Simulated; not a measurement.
# GaSi2H4O: results and run times by method

GaSi2H4O (SMILES [SiH2][O]1[SiH2][Ga]<-1) has 8 atoms, and is taken here as neutral and with spin multiplicity 2. A run at the r²SCAN-D4/def2-SVP level (102 basis functions) needed 3.9 s, on 2 threads of an Arm Neoverse V2. Every run below took under ten seconds.

Neighbour distances: Ga–Si 2.57 Å, Ga–O 2.04 Å, Si–O 1.63 to 1.97 Å, Si–H 1.46 to 1.50 Å. Single points, run with an electronic-structure code. Settings: unrestricted. Hardware for each run: 2 threads of an Arm Neoverse V2.

| Method | Basis | Energy (hartree) | Wall time | Notes |
| --- | --- | --- | --- | --- |
| r²SCAN-D4 | def2-SVP (102 functions) | −2580.86577 | 3.9 s | no search from other starts |
| HF | STO-3G (45 functions) | −2548.31700 | 5.7 s |  |

No ratio is drawn from the two times, since the runs differ in settings. ⟨S²⟩ of the unrestricted determinant reaches 1.84, against 0.75 for a pure spin state.

The r²SCAN-D4/def2-SVP run was launched with `dft run input.yaml --threads 2 --pin off --max-ram 4350MiB --events-out events.jsonl --progress --plain --runs-dir runs`.

Times are wall-clock times, each measured once on a host shared with other jobs, which makes it rough. The times of the program are those of a development build of December 2026. Unless noted, its times include a search for a lower state from other starts. The results hold for the settings shown, and need not be converged.
